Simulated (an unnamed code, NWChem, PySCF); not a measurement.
# Timings for ScN2H4Cl: PBE, CCSD(T) and more

ScN2H4Cl (SMILES [NH2][Sc]([NH2])[Cl]) has 8 atoms, and is taken here as neutral and with spin multiplicity 1. A run at the CCSD(T)/def2-TZVPP level (224 basis functions) finished in 1.8 min in the unnamed code, on 4 threads of an Arm Neoverse V1.

Neighbour distances: Sc–Cl 2.33 Å, Sc–N 1.97 Å, N–H 1.01 Å. Single points, run with the unnamed code. Each run used 4 threads of an Arm Neoverse V1.

| Method | Basis | Energy (hartree) | Correlation energy (hartree) | HOMO–LUMO gap (eV) | Dipole (D) | Wall time | Notes |
| --- | --- | --- | --- | --- | --- | --- | --- |
| LDA | def2-TZVPP (224 functions) | −1328.70901 | – | 3.40 | – | 1.1 s |  |
| revPBE-D4 | def2-TZVPP (224 functions) | −1332.84613 | – | 3.52 | – | 2.1 s |  |
| B97M-V | def2-TZVPP (224 functions) | −1332.71756 | – | 3.86 | – | 9.0 s |  |
| r²SCAN-D4 | def2-TZVPP (224 functions) | −1332.92866 | – | 4.00 | 3.22 | 4.8 s | also forces |
| CAM-B3LYP-D4 | def2-TZVPP (224 functions) | −1333.04988 | – | 7.95 | – | 3.4 s |  |
| HSE06-D4 | def2-TZVPP (224 functions) | −1332.55992 | – | 4.90 | – | 3.4 s |  |
| PBE0-D4 | def2-TZVPP (224 functions) | −1332.58201 | – | 5.68 | – | 3.0 s |  |
| B2PLYP | def2-TZVPP (224 functions) | −1332.67501 | – | – | – | 6.5 s | 12 frozen orbitals |
| MP2 | def2-QZVPP (397 functions) | −1331.78012 | −1.01564 | – | – | 13 s | 12 frozen orbitals |
| RPA@PBE | def2-TZVPP (224 functions) | −1332.13279 | −1.47726 | – | – | 6.5 s | 12 frozen orbitals |
| CCSD(T) | def2-TZVPP (224 functions) | −1331.73392 | −1.00118 | – | – | 1.8 min | 12 frozen orbitals |

On like hardware and at like settings, B2PLYP/def2-TZVPP took about 5.7 times as long as LDA/def2-TZVPP, RPA@PBE/def2-TZVPP about 5.7 times and CCSD(T)/def2-TZVPP about 95 times. No ratio to LDA/def2-TZVPP is drawn for r²SCAN-D4/def2-TZVPP or MP2/def2-QZVPP, since the runs differ in settings.

Neighbour distances: Sc–Cl 2.33 Å, Sc–N 1.97 Å, N–H 1.01 Å. Single points, run with PySCF 2.14.0. Each one ran with 1 thread of an Intel Xeon at 2.5 GHz (Skylake/Cascade Lake).

| Method | Basis | Energy (hartree) | Correlation energy (hartree) | HOMO–LUMO gap (eV) | Dipole (D) | Notes |
| --- | --- | --- | --- | --- | --- | --- |
| PBE | def2-TZVP (168 functions) | −1332.50145 | – | 3.42 | 3.27 | also forces |
| B3LYP | 6-31G* (96 functions) | −1332.93952 | – | 4.96 | 3.78 | Cartesian functions; also forces |
| B2PLYP | 3-21G (66 functions) | −1325.89992 | – | – | – | 12 frozen orbitals |
| MP2 | def2-TZVP (168 functions) | −1331.61816 | −0.89201 | – | – | 12 frozen orbitals; also forces |
| CCSD | 6-31G** (100 functions) | −1331.35473 | −0.75898 | – | – | 12 frozen orbitals |

The geometry is the same as just above. Single points, run with NWChem 7.3.0.

| Method | Basis | Energy (hartree) | Correlation energy (hartree) | HOMO–LUMO gap (eV) | Dipole (D) | Hardware | Notes |
| --- | --- | --- | --- | --- | --- | --- | --- |
| HF | def2-SVP (97 functions) | −1330.33458 | – | – | – | 1 thread, Intel Xeon Platinum 8259CL (Cascade Lake) | also forces |
| PBE0 | def2-SVP (97 functions) | −1332.18019 | – | 5.58 | 3.36 | 1 thread, Intel Xeon Platinum 8259CL (Cascade Lake) | also forces |
| B2PLYP | 3-21G (66 functions) | −1325.89992 | – | – | – | 1 thread, Intel Xeon Platinum 8488C (Sapphire Rapids) | 12 frozen orbitals |
| CCSD | 6-31G** (100 functions) | −1331.35473 | −0.75898 | – | – | 1 thread, Intel Xeon Platinum 8488C (Sapphire Rapids) | 12 frozen orbitals |

No ratio to HF/def2-SVP is drawn for PBE0/def2-SVP, B2PLYP/3-21G or CCSD/6-31G**, since the runs differ in hardware or settings.

The CCSD(T)/def2-TZVPP run was launched with `dft run in.yaml --threads 4 --pin off --events-out ev --progress --plain --max-ram 10444MiB`.

Times are wall-clock times, each measured once on a host shared with other jobs, which makes it rough. The unnamed code was a development build of December 2026, and later builds may differ in speed. Unless noted, its times include a search for a lower state from other starts. The results hold for the settings shown, and need not be converged.
